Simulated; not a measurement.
# C2H3CaF at 2 levels of theory: results, times and hardware

C2H3CaF (SMILES [F][Ca-]1[CH+][CH2]1) has 7 atoms, and is taken here as neutral and with spin multiplicity 1. A run at the r²SCAN-D4/def2-SVP level (81 basis functions) took 1.6 s, on 1 thread of an Intel Xeon Platinum 8488C (Sapphire Rapids). Every run below took under ten seconds.

Neighbour distances: Ca–F 1.86 Å, Ca–C 2.28 to 3.07 Å, C–C 1.32 Å, C–H 1.09 Å. Single points, run with an electronic-structure code. Each one ran with 1 thread of an Intel Xeon Platinum 8488C (Sapphire Rapids).

| Method | Basis | Energy (hartree) | Wall time | Notes |
| --- | --- | --- | --- | --- |
| r²SCAN-D4 | def2-SVP (81 functions) | −855.11691 | 1.6 s | no search from other starts |
| HF | STO-3G (31 functions) | −844.34921 | 0.18 s |  |

No ratio is drawn from the two times, since the runs differ in settings.

The r²SCAN-D4/def2-SVP run was launched with `dft run input.yaml --threads 1 --pin off --max-ram 2610MiB --events-out events.jsonl --progress --plain --runs-dir runs`.

Each time is the wall time of a single run on a host shared with other jobs, which makes it rough. The times of the program are those of a development build of December 2026. Unless noted, its times include a search for a lower state from other starts. The results hold for the settings shown, and need not be converged.
